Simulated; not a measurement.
# Timings for C6H6GeO: r²SCAN, CCSD(T) and more

C6H6GeO (SMILES C#[C][GeH]1[CH2]C=C[C]1=O) has 14 atoms, and is taken here as neutral and with spin multiplicity 1. A run at the CCSD(T)/def2-SVP level (160 basis functions) took 58 s, on 4 threads of an Arm Neoverse V2.

Neighbour distances include: Ge–C 1.90 to 2.04 Å, C–O 1.21 Å, C–C 1.22 to 1.51 Å, Ge–H 1.54 Å. Single points, run with an electronic-structure code. Each run used 4 threads of an Arm Neoverse V2.

| Method | Basis | Energy (hartree) | Correlation energy (hartree) | Wall time | Notes |
| --- | --- | --- | --- | --- | --- |
| MP2 | def2-TZVPP (349 functions) | −2382.36925 | −1.41021 | 12 s | 16 frozen orbitals |
| CCSD(T) | def2-SVP (160 functions) | −2381.60685 | −1.26310 | 58 s | 16 frozen orbitals |

No cost ratio is given, since the runs differ in settings.

Another geometry was used too. Neighbour distances include: Ge–C 1.90 to 2.02 Å, C–O 1.20 Å, C–C 1.20 to 1.49 Å, Ge–H 1.51 Å. Single point, computed with an electronic-structure code. Settings: def2-SVP (160 functions); no search from other starts. r²SCAN-D4 took 2.5 s on 4 threads of an Arm Neoverse V2. Result: energy −2383.70810 hartree.

The CCSD(T)/def2-SVP run was launched with `dft run input.yaml --threads 4 --pin off --max-ram 7830MiB --events-out events.jsonl --progress --plain --runs-dir runs`.

Times are wall-clock times, each measured once on a host shared with other jobs, which makes it rough. The program was a development build of December 2026, and later builds may differ in speed. Unless noted, its times include a search for a lower state from other starts. Results belong to these settings; their convergence is not shown here.
